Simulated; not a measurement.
# Timings for CAlOTe: HF and r²SCAN

CAlOTe (SMILES [Te-][Al]1[C][O]1) has 4 atoms, and is taken here with a charge of −1 and with spin multiplicity 1. A run at the r²SCAN-D4/def2-SVPD level (102 basis functions) needed 2.8 s, on 1 thread of an Arm Neoverse V2. Every run below took under ten seconds.

Neighbour distances: Al–Te 2.44 Å, Al–O 1.98 Å, Al–C 1.98 Å, C–O 1.30 Å. Single points, computed with an electronic-structure code. Hardware for each run: 1 thread of an Arm Neoverse V2.

| Method | Basis | Energy (hartree) | Wall time | Notes |
| --- | --- | --- | --- | --- |
| r²SCAN-D4 | def2-SVPD (102 functions) | −623.67717 | 2.8 s | no search from other starts; core potential |
| HF | STO-3G (46 functions) | −6897.22832 | 0.44 s |  |

No ratio is drawn from the two times, since the runs differ in settings.

The r²SCAN-D4/def2-SVPD run was launched with `dft run input.yaml --threads 1 --pin off --max-ram 2610MiB --events-out events.jsonl --progress --plain --runs-dir runs`.

Times are wall-clock times, each measured once on a host shared with other jobs, which makes it rough. The times of the program are those of a development build of December 2026. Unless noted, its times include a search for a lower state from other starts. The results hold for the settings shown, and need not be converged.
